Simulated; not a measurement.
# AlSiOF2: results and run times by method

AlSiOF2 (SMILES [F][Al-]1([F])[O+]=[Si]1) has 5 atoms, and is taken here as neutral and with spin multiplicity 2. A run at the MP2/def2-TZVPP level (177 basis functions) took 9.0 s, on 2 threads of an Arm Neoverse V2. Every run below took under ten seconds.

Neighbour distances: Al–Si 2.65 Å, Al–F 1.66 Å, Si–O 1.65 Å, Al–O 1.75 Å. Single points, run with an electronic-structure code. Settings: unrestricted. Hardware for each run: 2 threads of an Arm Neoverse V2.

| Method | Basis | Energy (hartree) | Correlation energy (hartree) | Dipole (D) | Wall time | Notes |
| --- | --- | --- | --- | --- | --- | --- |
| PBE0 | def2-TZVPD (206 functions) | −806.65399 | – | 2.79 | 9.6 s | also forces |
| MP2 | def2-TZVPP (177 functions) | −805.81930 | −0.88477 | – | 9.0 s | 13 frozen orbitals |
| CCSD(T) | def2-SVP (78 functions) | −805.09204 | −0.70842 | – | 7.2 s | 13 frozen orbitals |

No ratio to PBE0/def2-TZVPD is drawn for MP2/def2-TZVPP or CCSD(T)/def2-SVP, since the runs differ in settings.

Another geometry was used too. Neighbour distances: Al–Si 2.43 Å, Al–F 1.65 Å, Si–O 1.60 Å, Al–O 1.79 Å. Single point, computed with an electronic-structure code. Settings: def2-SVP (78 functions); unrestricted; no search from other starts. r²SCAN-D4 took 1.9 s on 2 threads of an Arm Neoverse V2. Result: energy −806.44507 hartree.

The MP2/def2-TZVPP run was launched with `dft run input.yaml --threads 2 --pin off --max-ram 4350MiB --events-out events.jsonl --progress --plain --runs-dir runs`.

Times are wall-clock times, each measured once on a host shared with other jobs, which makes it rough. The times of the program are those of a development build of December 2026. Unless noted, its times include a search for a lower state from other starts. Results belong to these settings; their convergence is not shown here.
